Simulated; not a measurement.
# BeRh2Al: results and run times by method

The system is a crystal of composition BeRh2Al. A relaxation of cell and atoms at the r²SCAN level (4 atoms, 14×14×14 k mesh) took 60 s, on 1 thread of an Arm Neoverse V2. Every run below took under five minutes.

Starting cell: 4 atoms, space group Fm-3m, edges of 4.104 Å, angles of 60°, 12.22 Å³ per atom. Relaxations of cell and atoms, computed with an electronic-structure code. Settings: a 14×14×14 k mesh; no spin polarisation. Each run used 1 thread of an Arm Neoverse V2.
- PBE (plane waves to 420 eV with PAW): 15 s; relaxed volume 12.21 Å³/atom, no gap
- r²SCAN (plane waves to 500 eV with PAW): 60 s; relaxed volume 11.96 Å³/atom, no gap

No ratio is drawn from the two times, since the runs differ in settings.

The r²SCAN run was launched with `dft run input.yaml --threads 1 --pin off --max-ram 2560MiB --backend cpu --events-out ev --progress --plain --runs-dir out`.

Each time is the wall time of a single run on a shared host, where other jobs can slow it. The times of the program are those of a development build of December 2026. The results hold for the settings shown, and need not be converged.
